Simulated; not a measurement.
# W32Se63 at 3 levels of theory: results, times and hardware

The system is a supercell of composition W32Se63. A run at the HSE06 level (95 atoms, 1×1×1 shifted k mesh) finished in 70 s, on one NVIDIA H100 GPU and 4 threads of an AMD EPYC 7R13 (Zen 3), building on an earlier run.

Cell: 95 atoms, edges of 13.000, 13.000 and 12.826 Å, angles of 90°, 90° and 120°, 19.76 Å³ per atom. Single points with forces, computed with an electronic-structure code. Settings: no spin polarisation. Each run used one NVIDIA H100 GPU and 4 threads of an AMD EPYC 7R13 (Zen 3).

| Method | Basis | k mesh | Gap (eV) | Largest force (eV/Å) | Wall time | Notes |
| --- | --- | --- | --- | --- | --- | --- |
| PBE | PAW (an earlier set), 420 eV | 2×2×2 shifted | 1.02 | 0.047 | 30 s | started from an earlier run; also populations and analysis of states |
| r²SCAN | PAW (an earlier set), 500 eV | 1×1×1 shifted | 1.26 | 0.388 | 13 s |  |
| HSE06 | PAW (an earlier set), 420 eV | 1×1×1 shifted | 1.64 | 0.613 | 70 s | started from an earlier run; also populations and analysis of states |

No ratio to PBE is drawn for r²SCAN or HSE06, since the runs differ in settings.

Times are wall-clock times, each measured once on a host shared with other jobs, which makes it rough. Other jobs may have used the GPU too. The program was a development build of December 2026, and later builds may differ in speed. Gaps lie between the cell's highest filled and lowest empty level on the k mesh. The results hold for the settings shown, and need not be converged.
